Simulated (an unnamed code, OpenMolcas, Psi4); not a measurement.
# What PBE and CCSD(T) cost for CH2BCl2F

CH2BCl2F has 7 atoms, and is taken here with a charge of +1 and with spin multiplicity 2.

Neighbour distances include: C–Cl 1.79 Å, B–Cl 1.75 Å, B–F 1.32 Å, B–C 1.57 Å. Single points, run with Psi4 1.11. Settings: 6-31G* (82 functions); unrestricted.

| Method | Energy (hartree) | Correlation energy (hartree) | Wall time | Hardware | Notes |
| --- | --- | --- | --- | --- | --- |
| PBE | −1083.51053 | – | 47 s | 1 thread, Intel Xeon Platinum 8259CL (Cascade Lake) |  |
| r²SCAN | −1083.92731 | – | 2.2 min | 1 thread, Intel Xeon Platinum 8259CL (Cascade Lake) |  |
| HF | −1081.83239 | – | 3.3 s | 1 thread, Intel Xeon 6975P-C (Granite Rapids) |  |
| B3LYP | −1084.09390 | – | 26 s | 1 thread, Intel Xeon 6975P-C (Granite Rapids) | also forces |
| HSE06 | −1083.63541 | – | 56 s | 1 thread, Intel Xeon 6975P-C (Granite Rapids) | also forces |
| PBE0 | −1083.58355 | – | 73 s | 1 thread, Intel Xeon Platinum 8259CL (Cascade Lake) | also forces |
| DSD-PBEP86 | −1083.04317 | – | 21 s | 1 thread, AMD EPYC 9R45 (Zen 5) | 13 frozen orbitals; density fitting for correlation |
| MP2 | −1082.44029 | −0.60791 | 6.0 s | 1 thread, Intel Xeon 6975P-C (Granite Rapids) | 13 frozen orbitals |
| MP3 | −1082.47434 | −0.64196 | 7.8 s | 1 thread, AMD EPYC 9R45 (Zen 5) | 13 frozen orbitals |
| CCSD | −1082.48853 | −0.65615 | 73 s | 1 thread, Intel Xeon 6975P-C (Granite Rapids) | 13 frozen orbitals |
| CCSD(T) | −1082.50837 | −0.67598 | 88 s | 1 thread, AMD EPYC 9R45 (Zen 5) | 13 frozen orbitals |

At the same numerical settings on the same kind of machine, CCSD took about 12 times as long as MP2. No ratio to MP2 is drawn for MP3 or CCSD(T), since the runs differ in hardware. MP2 gives 90 % of the correlation energy of CCSD(T). The T1 diagnostic reaches 0.049, so coupled cluster is less dependable here than usual.

The geometry is the same as above. Single points, computed with OpenMolcas 26.06. Settings: 6-31G* (82 functions). Each one ran with 1 thread of an Intel Xeon Platinum 8259CL (Cascade Lake).

| Method | Energy (hartree) | Notes |
| --- | --- | --- |
| PBE | −1083.51053 | unrestricted |
| r²SCAN | −1083.92746 | unrestricted |
| HF | −1081.83239 | unrestricted |
| B3LYP | −1084.09390 | unrestricted |
| CCSD(T) | −1082.50839 | 13 frozen orbitals; restricted open-shell |

Another geometry was used too. Neighbour distances include: C–Cl 1.69 Å, B–Cl 1.70 Å, B–F 1.28 Å, B–C 1.71 Å. Single points, run with the unnamed code. Settings: def2-SVP (88 functions); unrestricted. Hardware for each run: 1 thread of an Arm Neoverse V1.

| Method | Energy (hartree) | Correlation energy (hartree) | Notes |
| --- | --- | --- | --- |
| PBE | −1083.15822 | – |  |
| r²SCAN | −1083.57469 | – |  |
| HF | −1081.46397 | – |  |
| PBE0-D4 | −1083.23666 | – |  |
| B2PLYP | −1083.26872 | – | 13 frozen orbitals |
| MP2 | −1082.12765 | −0.66368 | 13 frozen orbitals |
| CCSD(T) | −1082.18890 | −0.72493 | 13 frozen orbitals |

No ratio to PBE is drawn for the higher levels, because of different settings or searches for a lower state. MP2 gives 92 % of the correlation energy of CCSD(T).

The CCSD(T)/def2-SVP run was launched with `dft run molecule.yaml --threads 1 --pin off --max-ram 3480MiB --events-out events.jsonl --progress --plain --runs-dir runs`.

Times are wall-clock times, each measured once on a host shared with other jobs, which makes it rough. The unnamed code was a development build of December 2026. The results hold for the settings shown, and need not be converged.
